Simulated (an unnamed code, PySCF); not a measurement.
# Timings for TiHSCl3: PBE, CCSD(T) and more

TiHSCl3 has 6 atoms, and is taken here as neutral and with spin multiplicity 1. A run at the CCSD(T)/def2-TZVPP level (246 basis functions) finished in the unnamed code, on one NVIDIA H100 GPU and 2 threads of an AMD EPYC 7R13 (Zen 3).

Neighbour distances: Ti–Cl 2.16 to 2.17 Å, Ti–S 2.25 Å, S–H 1.35 Å. Single points, run with PySCF 2.14.0. Settings: density fitting. Each run used 2 threads of an Intel Xeon 6975P-C (Granite Rapids).

| Method | Basis | Energy (hartree) | Correlation energy (hartree) | HOMO–LUMO gap (eV) | Dipole (D) | Wall time | Notes |
| --- | --- | --- | --- | --- | --- | --- | --- |
| PBE-D4 | def2-TZVPP (246 functions) | −2628.24224 | – | 2.62 | 0.82 | 16 s |  |
| SVWN5 | def2-TZVPP (246 functions) | −2621.36260 | – | 2.55 | 0.86 | 11 s |  |
| r²SCAN-D4 | def2-TZVPP (246 functions) | −2629.04350 | – | 2.94 | 0.87 | 23 s |  |
| B3LYP-D4 | def2-TZVPP (246 functions) | −2629.26229 | – | 4.23 | 0.87 | 12 s |  |
| PBE0-D4 | def2-TZVPP (246 functions) | −2628.37932 | – | 4.70 | 0.89 | 12 s |  |
| ωB97M-V | def2-TZVPP (246 functions) | −2629.00950 | – | 8.97 | 0.86 | 62 s |  |
| B2PLYP | def2-TZVPP (246 functions) | −2628.49795 | – | – | – | 13 s | 25 frozen orbitals |
| MP2 | def2-TZVPP (246 functions) | −2626.48967 | −1.19288 | – | – | 4.2 s | 25 frozen orbitals |
| CCSD(T) | def2-TZVP (199 functions) | −2626.53494 | −1.24399 | – | – | 10 min | 25 frozen orbitals |

With matching settings and hardware, ωB97M-V/def2-TZVPP took about 4.0 times as long as PBE-D4/def2-TZVPP, B2PLYP/def2-TZVPP about 0.85 times and MP2/def2-TZVPP about 0.27 times. A ratio under one can come from fewer iterations or a quieter host. No ratio to PBE-D4/def2-TZVPP is drawn for CCSD(T)/def2-TZVP, since the runs differ in settings.

Another geometry was used too. Neighbour distances: Ti–Cl 2.15 to 2.17 Å, Ti–S 2.25 Å, S–H 1.36 Å. Single points, run with the unnamed code.

| Method | Basis | Energy (hartree) | Correlation energy (hartree) | Hardware | Notes |
| --- | --- | --- | --- | --- | --- |
| PBE | def2-TZVP (199 functions) | −2628.22842 | – | 2 threads, AMD EPYC 7R13 (Zen 3) | unrestricted |
| r²SCAN | def2-TZVP (199 functions) | −2629.03680 | – | 2 threads, AMD EPYC 7R13 (Zen 3) | unrestricted |
| HF | def2-TZVP (199 functions) | −2625.29038 | – | 1 × NVIDIA H100 + 2 threads, AMD EPYC 7R13 (Zen 3) | unrestricted |
| ωB97M-V | def2-TZVP (199 functions) | −2629.00492 | – | 2 threads, AMD EPYC 7R13 (Zen 3) | unrestricted |
| B2PLYP | def2-TZVP (199 functions) | −2628.39796 | – | 2 threads, AMD EPYC 7R13 (Zen 3) | 29 frozen orbitals; unrestricted |
| CCSD(T) | def2-TZVPP (246 functions) | −2626.31563 | −1.01950 | 1 × NVIDIA H100 + 2 threads, AMD EPYC 7R13 (Zen 3) | 29 frozen orbitals |

No ratio to PBE/def2-TZVP is drawn for the higher levels, because of different hardware or settings or searches for a lower state.

Neighbour distances at the start: Ti–Cl 2.29 to 2.34 Å, Ti–S 2.36 Å, S–H 1.47 Å. Geometry optimisation, run with the unnamed code. Settings: def2-SVP (108 functions), PBE0, on one NVIDIA H100 GPU and 2 threads of an AMD EPYC 7R13 (Zen 3). Result: energy −2627.64037 hartree, dipole 1.01 D.

The CCSD(T)/def2-TZVPP run was launched with `dft run in.yaml --threads 2 --pin off --events-out ev --progress --plain --max-ram 34560MiB --backend cuda --devices 0, --max-vram 37GiB`.

Times are wall-clock times, each measured once on a host shared with other jobs, which makes it rough. The unnamed code was a development build of December 2026. The results hold for the settings shown, and need not be converged.
